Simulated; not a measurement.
# What HF and r²SCAN cost for C5H6N2

C5H6N2 (SMILES C=Cc1cc[nH]n1) has 13 atoms, and is taken here as neutral and with spin multiplicity 1. A run at the r²SCAN-D4/def2-SVP level (128 basis functions) needed 3.6 s, on 2 threads of an Intel Xeon. Every run below took under ten seconds.

Neighbour distances include: N–N 1.33 Å, C–N 1.33 to 1.35 Å, C–C 1.33 to 1.45 Å, N–H 1.01 Å. Single points, computed with an electronic-structure code. Each run used 2 threads of an Intel Xeon.
- r²SCAN-D4 (def2-SVP, 128 functions; no search from other starts): 3.6 s; energy −303.20750 hartree
- HF (STO-3G, 41 functions): 0.69 s; energy −297.91588 hartree

No cost ratio is given, since the runs differ in settings.

The r²SCAN-D4/def2-SVP run was launched with `dft run input.yaml --threads 2 --pin off --max-ram 4350MiB --events-out events.jsonl --progress --plain --runs-dir runs`.

Each time is the wall time of a single run on a host shared with other jobs, which makes it rough. The times of the program are those of a development build of December 2026. Unless noted, its times include a search for a lower state from other starts. The results hold for the settings shown, and need not be converged.
